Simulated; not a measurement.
# How long does r²SCAN take for InSnSiH2F?

InSnSiH2F has 6 atoms, and is taken here as neutral and with spin multiplicity 1. A run at the r²SCAN-D4/def2-SVP level (94 basis functions) needed 3.9 s, on 1 thread of an Intel Xeon Platinum 8259CL (Cascade Lake). Every run below took under ten seconds.

Neighbour distances: Sn–Si 2.59 Å, In–F 2.09 Å, Sn–H 1.89 to 1.96 Å. No bond of normal length joins InF and SnSiH2, which come within 3.14 Å. Single points, run with an electronic-structure code. Each run used 1 thread of an Intel Xeon Platinum 8259CL (Cascade Lake).

| Method | Basis | Energy (hartree) | HOMO–LUMO gap (eV) | Wall time | Notes |
| --- | --- | --- | --- | --- | --- |
| r²SCAN-D4 | def2-SVP (94 functions) | −794.81776 | 1.22 | 3.9 s | no search from other starts; core potential |
| HF | STO-3G (70 functions) | −12030.74320 | – | 5.1 s |  |

No ratio is drawn from the two times, since the runs differ in settings.

The r²SCAN-D4/def2-SVP run was launched with `dft run input.yaml --threads 1 --pin off --max-ram 2610MiB --events-out events.jsonl --progress --plain --runs-dir runs`.

Times are wall-clock times, each measured once on a shared host, where other jobs can slow it. The times of the program are those of a development build of December 2026. Unless noted, its times include a search for a lower state from other starts. Results belong to these settings; their convergence is not shown here.
